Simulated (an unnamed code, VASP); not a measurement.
# K2PbO3: results and run times by method

The system is a periodic cell of composition K2PbO3. A run at the r²SCAN level (24 atoms, 4×2×3 k mesh) needed 2.1 min in the unnamed code, on 1 thread of an Arm Neoverse V2.

Cell: 24 atoms, space group Pnma, edges of 6.024, 10.578 and 6.970 Å, angles of 90°, 18.50 Å³ per atom. Single points with forces, stress, populations and field gradients, run with the unnamed code. Settings: a 4×2×3 k mesh; no spin polarisation. Each run used 1 thread of an Arm Neoverse V2.
- PBE (plane waves to 420 eV with PAW): 65 s; gap 1.43 eV, pressure 2.7 GPa, largest force 0.266 eV/Å
- r²SCAN (plane waves to 500 eV with PAW): 2.1 min; gap 1.80 eV, pressure −0.4 GPa, largest force 0.092 eV/Å

No ratio is drawn from the two times, since the runs differ in settings.

The cell is the same as above. Single point with forces, stress and field gradients, run with VASP 6.6.1. Settings: plane waves to 580 eV with PAW (K_sv, O, Pb_d); a 4×2×3 k mesh; no spin polarisation. r²SCAN result: gap 1.79 eV, pressure 0.0 GPa, largest force 0.024 eV/Å.

The r²SCAN (unnamed code) run was launched with `dft run input.yaml --threads 1 --pin off --max-ram 2560MiB --backend cpu --events-out ev --progress --plain --runs-dir out`.

Each time is the wall time of a single run on a shared host, where other jobs can slow it. The unnamed code was a development build of December 2026, and later builds may differ in speed. Gaps are read on the k mesh, which can miss the band edges. The results hold for the settings shown, and need not be converged.
